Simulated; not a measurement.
# How long does r²SCAN take for C3H8GaGeN?

C3H8GaGeN has 14 atoms, and is taken here as neutral and with spin multiplicity 1. A run at the r²SCAN-D4/def2-SVP level (160 basis functions) needed 6.3 s, on 2 threads of an Intel Xeon at 2.5 GHz (Skylake/Cascade Lake). Every run below took under ten seconds.

Neighbour distances include: Ge–C 1.97 Å, Ga–C 2.02 to 2.20 Å, C–N 1.16 Å, C–C 1.41 Å. Single points, run with an electronic-structure code. Hardware for each run: 2 threads of an Intel Xeon at 2.5 GHz (Skylake/Cascade Lake).

| Method | Basis | Energy (hartree) | HOMO–LUMO gap (eV) | Wall time | Notes |
| --- | --- | --- | --- | --- | --- |
| r²SCAN-D4 | def2-SVP (160 functions) | −4174.94915 | 5.91 | 6.3 s | no search from other starts |
| HF | STO-3G (64 functions) | −4123.22148 | – | 1.8 s |  |

No ratio is drawn from the two times, since the runs differ in settings.

The r²SCAN-D4/def2-SVP run was launched with `dft run input.yaml --threads 2 --pin off --max-ram 5220MiB --events-out events.jsonl --progress --plain --runs-dir runs`.

Times are wall-clock times, each measured once on a host shared with other jobs, which makes it rough. The program was a development build of December 2026, and later builds may differ in speed. Unless noted, its times include a search for a lower state from other starts. The results hold for the settings shown, and need not be converged.
